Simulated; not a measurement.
# What LDA and CCSD(T) cost for CH7B2N

CH7B2N (SMILES BN(B)C) has 11 atoms, and is taken here as neutral and with spin multiplicity 1. A run at the CCSD(T)/def2-QZVPP level (438 basis functions) needed 36 s, on one NVIDIA H100 GPU and 2 threads of an AMD EPYC 7R13 (Zen 3).

Neighbour distances: C–N 1.46 Å, B–N 1.42 Å, C–H 1.09 Å, B–H 1.19 to 1.20 Å. Single points, computed with an electronic-structure code.

| Method | Basis | Energy (hartree) | Correlation energy (hartree) | HOMO–LUMO gap (eV) | Dipole (D) | Wall time | Hardware | Notes |
| --- | --- | --- | --- | --- | --- | --- | --- | --- |
| LDA | def2-TZVPP (222 functions) | −145.41362 | – | 4.87 | – | 1.2 s | 2 threads, AMD EPYC 7R13 (Zen 3) |  |
| BLYP-D4 | def2-TZVPP (222 functions) | −146.79332 | – | 5.23 | – | 2.4 s | 2 threads, AMD EPYC 7R13 (Zen 3) |  |
| B97M-V | def2-TZVPP (222 functions) | −146.86478 | – | 5.80 | – | 7.0 s | 2 threads, AMD EPYC 7R13 (Zen 3) |  |
| r²SCAN-D4 | def2-TZVPP (222 functions) | −146.75755 | – | 5.80 | 1.52 | 3.6 s | 2 threads, AMD EPYC 7R13 (Zen 3) | also forces |
| BHLYP-D4 | def2-TZVPP (222 functions) | −146.78422 | – | 9.62 | – | 2.1 s | 2 threads, AMD EPYC 7R13 (Zen 3) |  |
| HSE06-D4 | def2-TZVPP (222 functions) | −146.65603 | – | 6.66 | – | 2.4 s | 2 threads, AMD EPYC 7R13 (Zen 3) |  |
| PBE0-D4 | def2-TZVPP (222 functions) | −146.66613 | – | 7.45 | – | 2.2 s | 2 threads, AMD EPYC 7R13 (Zen 3) |  |
| PBE-QIDH | def2-TZVPP (222 functions) | −146.64219 | – | – | – | 4.2 s | 2 threads, AMD EPYC 7R13 (Zen 3) | 4 frozen orbitals |
| RPA@PBE | def2-TZVPP (222 functions) | −146.85259 | −1.03200 | – | – | 4.3 s | 2 threads, AMD EPYC 7R13 (Zen 3) | 4 frozen orbitals |
| CCSD(T) | def2-TZVPP (222 functions) | −146.51786 | −0.65894 | – | – | 5.5 s | 1 × NVIDIA H100 + 2 threads, AMD EPYC 7R13 (Zen 3) | 4 frozen orbitals |
| CCSD(T) | def2-QZVPP (438 functions) | −146.55837 | −0.69199 | – | – | 36 s | 1 × NVIDIA H100 + 2 threads, AMD EPYC 7R13 (Zen 3) | 4 frozen orbitals |

With matching settings and hardware, PBE0-D4/def2-TZVPP took about 1.9 times as long as LDA/def2-TZVPP, PBE-QIDH/def2-TZVPP about 3.6 times and RPA@PBE/def2-TZVPP about 3.7 times. No ratio to LDA/def2-TZVPP is drawn for r²SCAN-D4/def2-TZVPP, CCSD(T)/def2-TZVPP or CCSD(T)/def2-QZVPP, since the runs differ in hardware or settings.

The CCSD(T)/def2-QZVPP run was launched with `dft run in.yaml --threads 2 --pin off --events-out ev --progress --plain --max-ram 22528MiB --backend cuda --devices 0, --max-vram 18GiB`.

Each time is the wall time of a single run on a shared host, where other jobs can slow it. Other jobs may have used the GPU too. The program was a development build of December 2026, and later builds may differ in speed. Unless noted, its times include a search for a lower state from other starts. Results belong to these settings; their convergence is not shown here.
